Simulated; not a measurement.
# The cost of calculations on CH5BrCaSi

CH5BrCaSi has 9 atoms, and is taken here as neutral and with spin multiplicity 1. A run at the r²SCAN-D4/def2-SVP level (113 basis functions) took 3.6 s, on 2 threads of an Arm Neoverse V1. Every run below took under ten seconds.

Neighbour distances include: Ca–Br 2.94 Å, Si–Br 2.42 Å, Ca–Si 2.92 Å, Si–C 1.91 Å. Single points, computed with an electronic-structure code. Each one ran with 2 threads of an Arm Neoverse V1.

| Method | Basis | Energy (hartree) | Wall time | Notes |
| --- | --- | --- | --- | --- |
| r²SCAN-D4 | def2-SVP (113 functions) | −3581.67452 | 3.6 s | no search from other starts |
| HF | STO-3G (50 functions) | −3540.44308 | 0.28 s |  |

No cost ratio is given, since the runs differ in settings.

The r²SCAN-D4/def2-SVP run was launched with `dft run input.yaml --threads 2 --pin off --max-ram 4350MiB --events-out events.jsonl --progress --plain --runs-dir runs`.

Times are wall-clock times, each measured once on a shared host, where other jobs can slow it. The program was a development build of December 2026, and later builds may differ in speed. Unless noted, its times include a search for a lower state from other starts. The results hold for the settings shown, and need not be converged.
